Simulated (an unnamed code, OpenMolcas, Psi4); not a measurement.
# The cost of calculations on C3H5

C3H5 (SMILES [CH]1CC1) has 8 atoms, and is taken here as neutral and with spin multiplicity 2. A run at the CCSD(T)/def2-SVPD level (100 basis functions) finished in 64 s in the unnamed code, on 1 thread of an Arm Neoverse V2.

Neighbour distances: C–C 1.46 to 1.52 Å, C–H 1.08 to 1.09 Å. Single points, computed with the unnamed code. Settings: def2-SVPD (100 functions); unrestricted. Each run used 1 thread of an Arm Neoverse V2.

| Method | Energy (hartree) | Correlation energy (hartree) | Wall time | Notes |
| --- | --- | --- | --- | --- |
| BLYP | −117.06483 | – | 7.2 s |  |
| PBE | −116.97134 | – | 6.6 s |  |
| r²SCAN | −117.06067 | – | 13 s |  |
| HF | −116.33656 | – | 3.0 s |  |
| B3LYP | −117.13752 | – | 8.7 s |  |
| BHLYP | −117.05782 | – | 8.1 s |  |
| PBE0 | −116.99268 | – | 8.7 s |  |
| MP2 | −116.74074 | −0.40418 | 3.3 s | 3 frozen orbitals |
| CCSD(T) | −116.79372 | −0.45716 | 64 s | 3 frozen orbitals |

No ratio to PBE is drawn for the higher levels, because of different settings or searches for a lower state. MP2 gives 88 % of the correlation energy of CCSD(T).

The geometry is the same as above. Single points, computed with Psi4 1.11. Settings: unrestricted. Hardware for each run: 1 thread of an Intel Xeon Platinum 8488C (Sapphire Rapids).

| Method | Basis | Energy (hartree) | Correlation energy (hartree) | Dipole (D) | Notes |
| --- | --- | --- | --- | --- | --- |
| PBE | cc-pVTZ (160 functions) | −117.08997 | – | 0.60 | density fitting; also forces |
| ωB97M-V | def2-SVPD (100 functions) | −117.06186 | – | 0.60 |  |
| B2PLYP | def2-SVPD (100 functions) | −116.99517 | – | – | 3 frozen orbitals; density fitting for correlation |
| MP2 | cc-pVTZ-DK (160 functions) | −116.97777 | −0.47725 | – | 3 frozen orbitals; DKH2; density fitting; density fitting for correlation |

No ratio to PBE/cc-pVTZ is drawn for ωB97M-V/def2-SVPD, B2PLYP/def2-SVPD or MP2/cc-pVTZ-DK, since the runs differ in settings.

The geometry is the same as above. Single points, computed with OpenMolcas 26.06. Each one ran with 1 thread of an Arm Neoverse V2.

| Method | Basis | Energy (hartree) | Dipole (D) | Notes |
| --- | --- | --- | --- | --- |
| BLYP | pcseg-1 (67 functions) | −117.12332 | 0.61 | unrestricted; also forces |
| HF | def2-SVP (67 functions) | −116.33323 | 0.51 | unrestricted; also forces |
| PBE0 | def2-SVP (67 functions) | −116.98713 | 0.58 | unrestricted; also forces |
| CCSD(T) | pc-1 (67 functions) | −116.82459 | – | 3 frozen orbitals; restricted open-shell |

The CCSD(T)/def2-SVPD run was launched with `dft run run.yaml --threads 1 --pin off --max-ram 2610MiB --events-out events.jsonl --progress --plain --runs-dir runs`.

Times are wall-clock times, each measured once on a shared host, where other jobs can slow it. The unnamed code was a development build of December 2026, and later builds may differ in speed. Unless noted, its times include a search for a lower state from other starts. Results belong to these settings; their convergence is not shown here.
